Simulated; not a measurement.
# Timings for Ga11SiP12: r²SCAN and HSE06

The system is a supercell of composition Ga11SiP12 with a charge of +1 per cell. A run at the HSE06 level (24 atoms, 1×1×1 shifted k mesh) took 8.0 s, on one NVIDIA H100 GPU and 4 threads of an AMD EPYC 7R13 (Zen 3).

Cell: 24 atoms, edges of 7.691, 7.691 and 11.537 Å, angles of 60°, 20.11 Å³ per atom. Single points with forces, populations and analysis of states, computed with an electronic-structure code. Settings: a 1×1×1 shifted k mesh; no spin polarisation; symmetry off.

| Method | Basis | Gap (eV) | Largest force (eV/Å) | Wall time | Hardware |
| --- | --- | --- | --- | --- | --- |
| r²SCAN | PAW, 500 eV | 2.21 | 0.055 | 14 s | 4 threads, AMD EPYC 7R13 (Zen 3) |
| HSE06 | PAW, 420 eV | – | 0.130 | 8.0 s | 1 × NVIDIA H100 + 4 threads, AMD EPYC 7R13 (Zen 3) |

No ratio is drawn from the two times, since the runs differ in hardware and settings. At one k point in this cell, the results of HSE06 may be off.

The HSE06 run was launched with `dft run in.yaml --threads 4 --pin off --max-ram 42750MiB --runs-dir r --events-out ev --progress --plain --backend cuda --devices 0, --max-vram 37GiB`.

Each time is the wall time of a single run on a shared host, where other jobs can slow it. Other jobs may have used the GPU too. The times of the program are those of a development build of December 2026. Gaps lie between the cell's highest filled and lowest empty level on the k mesh. The 1×1×1 mesh is coarse, and a denser one would cost more. Results belong to these settings; their convergence is not shown here.
